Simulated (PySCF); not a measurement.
# What LDA and PBE0 cost for C5H6FO

C5H6FO (SMILES COc1[cH+]c1CF) has 13 atoms, and is taken here with a charge of +1 and with spin multiplicity 1. A TDDFT calculation at the PBE0/def2-SVPD level (194 basis functions) finished in 37 s in PySCF, on 1 thread of an Arm Neoverse N1. Every run below took under a minute.

Neighbour distances: C–F 1.36 Å, C–O 1.24 to 1.44 Å, C–C 1.37 to 1.45 Å, C–H 1.07 to 1.10 Å. TDDFT calculations with polarisability, run with PySCF 2.14.0 (with in-house routines). Settings: def2-SVPD (194 functions); density fitting. Each run used 1 thread of an Arm Neoverse N1.

| Method | Lowest singlet excitation (eV) | HOMO–LUMO gap (eV) | Wall time | Notes |
| --- | --- | --- | --- | --- |
| LDA | 5.43 | 5.02 | 21 s | 3 singlets and 2 triplets |
| PBE0 | 6.45 | 7.68 | 37 s | 6 singlets and 2 triplets |

No cost ratio is given, since the runs differ in settings.

Each time is the wall time of a single run on a host shared with other jobs, which makes it rough. Results belong to these settings; their convergence is not shown here.
